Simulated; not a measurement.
# What HF and r²SCAN cost for CH8AlNSi

CH8AlNSi (SMILES C[N+]([AlH3-])=[SiH2]) has 12 atoms, and is taken here as neutral and with spin multiplicity 1. A run at the r²SCAN-D4/def2-SVP level (104 basis functions) finished in 2.0 s, on 2 threads of an Intel Xeon at 2.7 GHz. Every run below took under ten seconds.

Neighbour distances include: Si–N 1.64 Å, Al–N 2.03 Å, C–N 1.45 Å, Si–H 1.45 to 1.46 Å. Single points, run with an electronic-structure code. Each one ran with 2 threads of an Intel Xeon at 2.7 GHz.
- r²SCAN-D4 (def2-SVP, 104 functions; no search from other starts): 2.0 s; energy −629.18745 hartree
- HF (STO-3G, 36 functions): 0.18 s; energy −620.34410 hartree

No ratio is drawn from the two times, since the runs differ in settings.

The r²SCAN-D4/def2-SVP run was launched with `dft run input.yaml --threads 2 --pin off --max-ram 4350MiB --events-out events.jsonl --progress --plain --runs-dir runs`.

Times are wall-clock times, each measured once on a host shared with other jobs, which makes it rough. The program was a development build of December 2026, and later builds may differ in speed. Unless noted, its times include a search for a lower state from other starts. The results hold for the settings shown, and need not be converged.
